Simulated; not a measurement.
The cost of calculations on C5H5F

C5H5F (SMILES C#CC1CC1F) has 11 atoms, and is taken here as neutral and with spin multiplicity 1. A run at the CCSD(T)/def2-SVP level (109 basis functions) needed 23 s, on 2 threads of an Arm Neoverse N1.

Neighbour distances: C–F 1.35 Å, C–C 1.21 to 1.52 Å, C–H 1.07 to 1.10 Å. Single points, run with an electronic-structure code. Each one ran with 2 threads of an Arm Neoverse N1.

Method   Basis                       Energy (hartree)  Correlation energy (hartree)  HOMO–LUMO gap (eV)  Dipole (D)  Wall time  Notes
PBE0     def2-SVPD (163 functions)   −292.74225        –                             8.10                1.28        8.1 s      also forces
MP2      def2-TZVPP (256 functions)  −292.73427        −1.03940                      –                   –           11 s       6 frozen orbitals
CCSD(T)  def2-SVP (109 functions)    −292.26468        −0.90694                      –                   –           23 s       6 frozen orbitals

No ratio to PBE0/def2-SVPD is drawn for MP2/def2-TZVPP or CCSD(T)/def2-SVP, since the runs differ in settings.

Another geometry was used too. Neighbour distances: C–F 1.36 Å, C–C 1.20 to 1.51 Å, C–H 1.05 to 1.08 Å. Single point, computed with an electronic-structure code. Settings: def2-SVP (109 functions); no search from other starts. r²SCAN-D4 took 3.3 s on 2 threads of an Arm Neoverse N1. Result: energy −292.88517 hartree, HOMO–LUMO gap 6.70 eV.

The CCSD(T)/def2-SVP run was launched with:
    dft run input.yaml --threads 2 --pin off --max-ram 5220MiB --events-out events.jsonl --progress --plain --runs-dir runs

Each time is the wall time of a single run on a shared host, where other jobs can slow it. The program was a development build of December 2026, and later builds may differ in speed. Unless noted, its times include a search for a lower state from other starts. Results belong to these settings; their convergence is not shown here.
